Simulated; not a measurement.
# The cost of calculations on Ti2Si2

Ti2Si2 has 4 atoms, and is taken here as neutral and with spin multiplicity 3, which need not be its ground state. A run at the PBE-QIDH/def2-TZVP level (164 basis functions) needed 24 s, on 4 threads of an Arm Neoverse V2, building on an earlier run.

Neighbour distances: Ti–Ti 2.26 Å, Ti–Si 2.45 to 2.48 Å, Si–Si 2.36 Å. Single points, computed with an electronic-structure code. Settings: unrestricted; no search from other starts. Each one ran with 4 threads of an Arm Neoverse V2.

| Method | Basis | Energy (hartree) | Wall time | Notes |
| --- | --- | --- | --- | --- |
| PBE-D4 | def2-TZVP (164 functions) | −2277.11140 | 17 s | started from an earlier run |
| r²SCAN-D4 | def2-TZVP (164 functions) | −2277.69893 | 37 s | started from an earlier run |
| HF | STO-3G (54 functions) | −2250.42035 | 1.1 s |  |
| CAM-B3LYP-D4 | def2-TZVP (164 functions) | −2277.81251 | 29 s | started from an earlier run |
| PBE0-D4 | def2-TZVP (164 functions) | −2277.14645 | 24 s | started from an earlier run |
| PBE-QIDH | def2-TZVP (164 functions) | −2276.65542 | 24 s | 20 frozen orbitals; started from an earlier run |

No ratio to PBE-D4/def2-TZVP is drawn for the higher levels, because of a start from an earlier run. ⟨S²⟩ of the unrestricted determinant reaches 3.53, against 2.00 for a pure spin state.

The PBE-QIDH/def2-TZVP run was launched with `dft run in.yaml --threads 4 --pin off --events-out ev --progress --plain --max-ram 4787MiB`.

Times are wall-clock times, each measured once on a host shared with other jobs, which makes it rough. The times of the program are those of a development build of December 2026. Results belong to these settings; their convergence is not shown here.
